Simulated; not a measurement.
# Zr16SeO31: results and run times by method

The system is a supercell of composition Zr16SeO31. A run at the r²SCAN level (48 atoms, 3×3×3 k mesh) took 2.6 min, on 4 threads of an AMD EPYC 7R43 (Zen 3). Every run below took under ten minutes.

Starting cell: 48 atoms, edges of 8.895 Å, angles of 107.5°, 110.5° and 110.4°, 11.28 Å³ per atom. Relaxation of the atoms, run with an electronic-structure code. Further output: populations and field gradients. Settings: plane waves to 420 eV with PAW; a 3×3×3 k mesh; no spin polarisation. PBE took 7.1 min on 4 threads of an AMD EPYC 7R43 (Zen 3). Result: gap 2.89 eV.

Cell: 48 atoms, edges of 8.895 Å, angles of 107.5°, 110.5° and 110.4°, 11.28 Å³ per atom. Its atoms' positions may differ from those above. Single point with forces, stress, populations and field gradients, computed with an electronic-structure code. Settings: plane waves to 500 eV with PAW; a 3×3×3 k mesh; no spin polarisation. r²SCAN took 2.6 min on 4 threads of an AMD EPYC 7R43 (Zen 3). Result: gap 3.30 eV, pressure 10.4 GPa, largest force 0.143 eV/Å.

The r²SCAN run was launched with `dft run input.yaml --threads 4 --pin off --max-ram 8192MiB --backend cpu --events-out ev --progress --plain --runs-dir out`.

Each time is the wall time of a single run on a shared host, where other jobs can slow it. The times of the program are those of a development build of December 2026. Gaps lie between the cell's highest filled and lowest empty level on the k mesh. The results hold for the settings shown, and need not be converged.
